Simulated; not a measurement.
# CH2FNOSi at 11 levels of theory: results, times and hardware

CH2FNOSi (SMILES O=C1N[SiH]1F) has 7 atoms, and is taken here as neutral and with spin multiplicity 1. A run at the CCSD(T)/def2-TZVPP level (194 basis functions) needed 72 s, on 2 threads of an Arm Neoverse V2.

Neighbour distances include: Si–F 1.59 Å, Si–N 1.71 Å, Si–C 1.85 Å, C–O 1.19 Å. Single points, run with an electronic-structure code. Each run used 2 threads of an Arm Neoverse V2.

| Method | Basis | Energy (hartree) | Correlation energy (hartree) | HOMO–LUMO gap (eV) | Dipole (D) | Wall time | Notes |
| --- | --- | --- | --- | --- | --- | --- | --- |
| BLYP-D4 | def2-TZVPP (194 functions) | −558.76482 | – | 4.27 | – | 1.6 s |  |
| revPBE-D4 | def2-TZVPP (194 functions) | −558.66648 | – | 4.30 | – | 1.8 s |  |
| B97M-V | def2-TZVPP (194 functions) | −558.65172 | – | 4.79 | – | 7.5 s |  |
| r²SCAN-D4 | def2-TZVPP (194 functions) | −558.64147 | – | 4.75 | 3.19 | 4.0 s | also forces |
| HSE06-D4 | def2-TZVPP (194 functions) | −558.37260 | – | 5.70 | – | 2.6 s |  |
| PBE0-D4 | def2-TZVPP (194 functions) | −558.39099 | – | 6.48 | – | 2.2 s |  |
| ωB97M-V | def2-TZVPP (194 functions) | −558.70064 | – | – | – | 7.5 s |  |
| PBE-QIDH | def2-TZVPP (194 functions) | −558.26109 | – | – | – | 4.5 s | 9 frozen orbitals |
| MP2 | def2-QZVPP (358 functions) | −557.92548 | −1.02254 | – | – | 14 s | 9 frozen orbitals |
| RPA@PBE | def2-TZVPP (194 functions) | −558.27149 | −1.45873 | – | – | 4.5 s | 9 frozen orbitals |
| CCSD(T) | def2-TZVPP (194 functions) | −557.87683 | −0.99552 | – | – | 72 s | 9 frozen orbitals |

With matching settings and hardware, PBE-QIDH/def2-TZVPP took about 2.7 times as long as BLYP-D4/def2-TZVPP, RPA@PBE/def2-TZVPP about 2.7 times and CCSD(T)/def2-TZVPP about 43 times. No ratio to BLYP-D4/def2-TZVPP is drawn for r²SCAN-D4/def2-TZVPP or MP2/def2-QZVPP, since the runs differ in settings.

The CCSD(T)/def2-TZVPP run was launched with `dft run in.yaml --threads 2 --pin off --events-out ev --progress --plain --max-ram 4352MiB`.

Times are wall-clock times, each measured once on a shared host, where other jobs can slow it. The program was a development build of December 2026, and later builds may differ in speed. Unless noted, its times include a search for a lower state from other starts. Results belong to these settings; their convergence is not shown here.
